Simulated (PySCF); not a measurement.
# BeGaH2F3 at 2 levels of theory: results, times and hardware

BeGaH2F3 has 7 atoms, and is taken here as neutral and with spin multiplicity 1. An NMR calculation at the PBE0/pcSseg-2 level (220 basis functions) needed 30 s in PySCF, on 1 thread of an Arm Neoverse V1.

Neighbour distances include: Ga–F 1.75 to 1.94 Å, Be–Ga 2.62 Å, Be–F 1.57 Å, Ga–H 1.53 Å. TDDFT calculation with polarisability, computed with PySCF 2.14.0 (with in-house routines). Settings: def2-SVPD (135 functions); density fitting. CAM-B3LYP (6 singlets and 2 triplets) took 18 s on 1 thread of an Arm Neoverse V1. Result: lowest singlet excitation 7.51 eV, HOMO–LUMO gap 10.32 eV.

The geometry is the same as above. NMR calculation with field gradients, run with PySCF 2.14.0 (with in-house routines). Settings: pcSseg-2 (220 functions); density fitting. PBE0 took 30 s on 1 thread of an Arm Neoverse V1. Result: mean H shielding 26.94 ppm, HOMO–LUMO gap 8.06 eV.

Each time is the wall time of a single run on a host shared with other jobs, which makes it rough. The results hold for the settings shown, and need not be converged.
